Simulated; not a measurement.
Timings for SiAsH4: PBE, CCSDT(Q) and more

SiAsH4 has 6 atoms, and is taken here with a charge of +1 and with spin multiplicity 1. A run at the CCSDT(Q)/cc-pVTZ level (133 basis functions) needed 54 s, on one NVIDIA H100 GPU and 2 threads of an AMD EPYC 7R13 (Zen 3). Every run below took under a minute.

Neighbour distances: Si–As 2.36 Å, As–H 1.52 Å, Si–H 1.49 Å. Single points, run with an electronic-structure code. Settings: cc-pVTZ (133 functions); unrestricted.

Method    Energy (hartree)  Correlation energy (hartree)  Wall time  Hardware                                            Notes
PBE       −2526.98983       –                             2.3 s      1 × NVIDIA H100 + 2 threads, AMD EPYC 7R13 (Zen 3)
r²SCAN    −2527.44057       –                             3.5 s      1 × NVIDIA H100 + 2 threads, AMD EPYC 7R13 (Zen 3)
HF        −2525.19392       –                             12 s       1 thread, AMD EPYC 7R13 (Zen 3)
B3LYP     −2527.54887       –                             2.0 s      1 × NVIDIA H100 + 2 threads, AMD EPYC 7R13 (Zen 3)
PBE0      −2527.08145       –                             4.5 s      1 × NVIDIA H100 + 2 threads, AMD EPYC 7R13 (Zen 3)
ωB97M-V   −2527.31686       –                             4.2 s      1 × NVIDIA H100 + 2 threads, AMD EPYC 7R13 (Zen 3)
B2PLYP    −2526.94178       –                             3.2 s      1 × NVIDIA H100 + 2 threads, AMD EPYC 7R13 (Zen 3)  19 frozen orbitals
RPA@PBE   −2525.65295       −0.50147                      3.9 s      1 × NVIDIA H100 + 2 threads, AMD EPYC 7R13 (Zen 3)  19 frozen orbitals
CCSD(T)   −2525.49145       −0.29750                      6.5 s      1 × NVIDIA H100 + 2 threads, AMD EPYC 7R13 (Zen 3)  19 frozen orbitals
CCSDT(Q)  −2525.49473       −0.30078                      54 s       1 × NVIDIA H100 + 2 threads, AMD EPYC 7R13 (Zen 3)  19 frozen orbitals

No ratio to PBE is drawn for the higher levels, because of searches for a lower state. ⟨S²⟩ of the unrestricted determinant reaches 0.38, against 0.00 for a pure spin state. CCSDT(Q) lies 3.28 millihartree below CCSD(T). The T1 diagnostic reaches 0.078, so coupled cluster is less dependable here than usual.

The CCSDT(Q) run was launched with:
    dft run in.yaml --threads 2 --pin off --events-out ev --progress --plain --max-ram 24576MiB --backend cuda --devices 0, --max-vram 18GiB

Times are wall-clock times, each measured once on a host shared with other jobs, which makes it rough. Other jobs may have used the GPU too. The program was a development build of December 2026, and later builds may differ in speed. Unless noted, its times include a search for a lower state from other starts. Results belong to these settings; their convergence is not shown here.
